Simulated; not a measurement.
# What BLYP and PBE0 cost for BPNH5Cl2

BPNH5Cl2 has 10 atoms, and is taken here as neutral and with spin multiplicity 1. A geometry optimisation at the PBE0-D4/def2-mTZVP level (119 basis functions) needed 26 s, on 4 threads of an Intel Xeon Platinum 8488C (Sapphire Rapids).

Neighbour distances at the start: B–Cl 1.76 Å, B–P 1.91 Å, P–H 1.42 Å, N–H 1.01 to 1.03 Å. No bond of normal length joins BPH2Cl2 and NH3, which come within 2.18 Å. Geometry optimisation, run with an electronic-structure code. Settings: def2-mTZVP (119 functions). PBE0-D4 took 26 s on 4 threads of an Intel Xeon Platinum 8488C (Sapphire Rapids). Result: energy −1343.99805 hartree, dipole 6.88 D.

Neighbour distances at the start: B–Cl 1.78 to 1.79 Å, B–P 1.92 Å, P–H 1.43 to 1.44 Å, N–H 1.03 to 1.04 Å. No bond of normal length joins BPH2Cl2 and NH3, which come within 2.13 Å. Geometry optimisation, computed with an electronic-structure code. Settings: def2-SVP (107 functions). BLYP took 69 s on 2 threads of an Arm Neoverse V1. Result: energy −1343.95035 hartree, dipole 6.49 D.

The PBE0-D4/def2-mTZVP run was launched with `dft run input.yaml --threads 4 --pin off --max-ram 5120MiB --backend cpu --events-out ev --progress --plain --runs-dir out`.

Each time is the wall time of a single run on a shared host, where other jobs can slow it. The program was a development build of December 2026, and later builds may differ in speed. Unless noted, its times include a search for a lower state from other starts. Results belong to these settings; their convergence is not shown here.
